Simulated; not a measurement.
# Timings for C3H10AlN: r²SCAN, CCSD(T) and more

C3H10AlN has 15 atoms, and is taken here as neutral and with spin multiplicity 1. A run at the CCSD(T)/def2-SVP level (124 basis functions) finished in 23 s, on 2 threads of an Intel Xeon at 2.5 GHz (Skylake/Cascade Lake). Every run below took under a minute.

Neighbour distances include: Al–N 2.05 Å, Al–C 1.97 Å, C–N 1.54 Å, N–H 1.02 Å. Single points, run with an electronic-structure code. Each one ran with 2 threads of an Intel Xeon at 2.5 GHz (Skylake/Cascade Lake).

| Method | Basis | Energy (hartree) | Correlation energy (hartree) | Wall time | Notes |
| --- | --- | --- | --- | --- | --- |
| MP2 | def2-TZVPP (306 functions) | −416.71328 | −0.83631 | 18 s | 9 frozen orbitals |
| CCSD(T) | def2-SVP (124 functions) | −416.36000 | −0.76296 | 23 s | 9 frozen orbitals |

No ratio is drawn from the two times, since the runs differ in settings.

Another geometry was used too. Neighbour distances include: Al–N 2.05 Å, Al–C 1.99 to 2.00 Å, C–N 1.52 Å, N–H 1.02 Å. Single point, computed with an electronic-structure code. Settings: def2-SVP (124 functions); no search from other starts. r²SCAN-D4 took 3.6 s on 2 threads of an Intel Xeon at 2.5 GHz (Skylake/Cascade Lake). Result: energy −417.18638 hartree, HOMO–LUMO gap 6.18 eV.

The CCSD(T)/def2-SVP run was launched with `dft run input.yaml --threads 2 --pin off --max-ram 5220MiB --events-out events.jsonl --progress --plain --runs-dir runs`.

Times are wall-clock times, each measured once on a host shared with other jobs, which makes it rough. The times of the program are those of a development build of December 2026. Unless noted, its times include a search for a lower state from other starts. Results belong to these settings; their convergence is not shown here.
